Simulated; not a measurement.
# CH5AlBN at 6 levels of theory: results, times and hardware

CH5AlBN (SMILES [AlH2][B]1CN1) has 9 atoms, and is taken here as neutral and with spin multiplicity 1. A run at the CCSD(T)/def2-TZVPP level (205 basis functions) finished in 61 s, on 2 threads of an Intel Xeon Platinum 8259CL (Cascade Lake). Every run below took under five minutes.

Neighbour distances include: Al–B 2.09 Å, C–N 1.44 Å, B–N 1.35 Å, B–C 1.59 Å. Single points, computed with an electronic-structure code. Settings: def2-TZVPP (205 functions). Each run used 2 threads of an Intel Xeon Platinum 8259CL (Cascade Lake).
- PBE-D4: 3.4 s; energy −362.84662 hartree
- r²SCAN-D4: 5.0 s; energy −363.04116 hartree
- B3LYP-D4: 4.5 s; energy −363.18539 hartree
- PBE0-D4: 4.4 s; energy −362.88345 hartree, HOMO–LUMO gap 5.61 eV
- ωB97M-V: 12 s; energy −363.06857 hartree
- CCSD(T) (8 frozen orbitals): 61 s; energy −362.43773 hartree, correlation energy −0.60962 hartree

At the same numerical settings on the same kind of machine, r²SCAN-D4 took about 1.5 times as long as PBE-D4, ωB97M-V about 3.6 times and CCSD(T) about 18 times.

The CCSD(T) run was launched with `dft run in.yaml --threads 2 --pin off --events-out ev --progress --plain --max-ram 4352MiB`.

Each time is the wall time of a single run on a shared host, where other jobs can slow it. The program was a development build of December 2026, and later builds may differ in speed. Unless noted, its times include a search for a lower state from other starts. The results hold for the settings shown, and need not be converged.
